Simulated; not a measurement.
# C6H3FN2: results and run times by method

C6H3FN2 (SMILES N#Cc1cncc(F)c1) has 12 atoms, and is taken here as neutral and with spin multiplicity 1. A run at the r²SCAN-D4/def2-SVP level (141 basis functions) took 2.3 s, on 2 threads of an Intel Xeon Platinum 8488C (Sapphire Rapids).

Neighbour distances: C–F 1.34 Å, C–N 1.15 to 1.32 Å, C–C 1.38 to 1.41 Å, C–H 1.08 Å. Single points, run with an electronic-structure code. Each one ran with 2 threads of an Intel Xeon Platinum 8488C (Sapphire Rapids).

| Method | Basis | Energy (hartree) | HOMO–LUMO gap (eV) | Wall time | Notes |
| --- | --- | --- | --- | --- | --- |
| r²SCAN-D4 | def2-SVP (141 functions) | −439.19493 | 4.05 | 2.3 s | no search from other starts |
| HF | STO-3G (48 functions) | −431.63962 | – | 0.45 s |  |

No cost ratio is given, since the runs differ in settings.

The r²SCAN-D4/def2-SVP run was launched with `dft run input.yaml --threads 2 --pin off --max-ram 5220MiB --events-out events.jsonl --progress --plain --runs-dir runs`.

Each time is the wall time of a single run on a shared host, where other jobs can slow it. The times of the program are those of a development build of December 2026. Unless noted, its times include a search for a lower state from other starts. Results belong to these settings; their convergence is not shown here.
